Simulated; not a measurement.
# CH13N2OSi3: results and run times by method

CH13N2OSi3 has 20 atoms, and is taken here as neutral and with spin multiplicity 2. A run at the CCSD(T)/def2-TZVPP level (432 basis functions) finished in 2.1 min, on one NVIDIA H100 GPU and 4 threads of an AMD EPYC 7R13 (Zen 3).

Neighbour distances include: Si–O 1.67 Å, Si–N 1.71 to 1.74 Å, Si–C 1.87 Å, Si–H 1.48 to 1.50 Å. No bond of normal length joins CH8NOSi2 and SiNH5, which come within 2.22 Å. The geometry need not be a minimum. Single points, computed with an electronic-structure code. Settings: unrestricted.

| Method | Basis | Energy (hartree) | Correlation energy (hartree) | Wall time | Hardware | Notes |
| --- | --- | --- | --- | --- | --- | --- |
| BLYP-D4 | def2-TZVPP (432 functions) | −1099.28440 | – | 2.7 s | 1 × NVIDIA H100 + 4 threads, AMD EPYC 7R13 (Zen 3) |  |
| PBE-D4 | def2-TZVPP (432 functions) | −1098.62047 | – | 3.3 s | 1 × NVIDIA H100 + 4 threads, AMD EPYC 7R13 (Zen 3) |  |
| B97M-V | def2-TZVPP (432 functions) | −1099.08300 | – | 4.6 s | 1 × NVIDIA H100 + 4 threads, AMD EPYC 7R13 (Zen 3) |  |
| r²SCAN-D4 | def2-TZVPP (432 functions) | −1099.14786 | – | 4.2 s | 1 × NVIDIA H100 + 4 threads, AMD EPYC 7R13 (Zen 3) |  |
| HF | STO-3G (60 functions) | −1083.11665 | – | 0.71 s | 4 threads, AMD EPYC 7R13 (Zen 3) |  |
| B3LYP-D4 | def2-TZVPP (432 functions) | −1099.45262 | – | 4.4 s | 1 × NVIDIA H100 + 4 threads, AMD EPYC 7R13 (Zen 3) |  |
| PBE0-D4 | def2-TZVPP (432 functions) | −1098.72780 | – | 3.4 s | 1 × NVIDIA H100 + 4 threads, AMD EPYC 7R13 (Zen 3) |  |
| ωB97M-V | def2-TZVPP (432 functions) | −1099.17339 | – | 7.5 s | 1 × NVIDIA H100 + 4 threads, AMD EPYC 7R13 (Zen 3) |  |
| B2PLYP | def2-TZVPP (432 functions) | −1098.80263 | – | 6.0 s | 1 × NVIDIA H100 + 4 threads, AMD EPYC 7R13 (Zen 3) | 19 frozen orbitals |
| MP2 | def2-QZVPP (828 functions) | −1097.57736 | −1.30801 | 7.0 s | 1 × NVIDIA H100 + 4 threads, AMD EPYC 7R13 (Zen 3) | 19 frozen orbitals |
| RPA@PBE | def2-TZVPP (432 functions) | −1098.21994 | −2.08694 | 12 s | 1 × NVIDIA H100 + 4 threads, AMD EPYC 7R13 (Zen 3) | 19 frozen orbitals |
| CCSD(T) | def2-TZVPP (432 functions) | −1097.57491 | −1.34477 | 2.1 min | 1 × NVIDIA H100 + 4 threads, AMD EPYC 7R13 (Zen 3) | 19 frozen orbitals |

No ratio to PBE-D4/def2-TZVPP is drawn for the higher levels, because of different settings or searches for a lower state.

The CCSD(T)/def2-TZVPP run was launched with `dft run in.yaml --threads 4 --pin off --events-out ev --progress --plain --max-ram 46080MiB --backend cuda --devices 0, --max-vram 37GiB`.

Each time is the wall time of a single run on a shared host, where other jobs can slow it. Other jobs may have used the GPU too. The times of the program are those of a development build of December 2026. Unless noted, its times include a search for a lower state from other starts. Results belong to these settings; their convergence is not shown here.
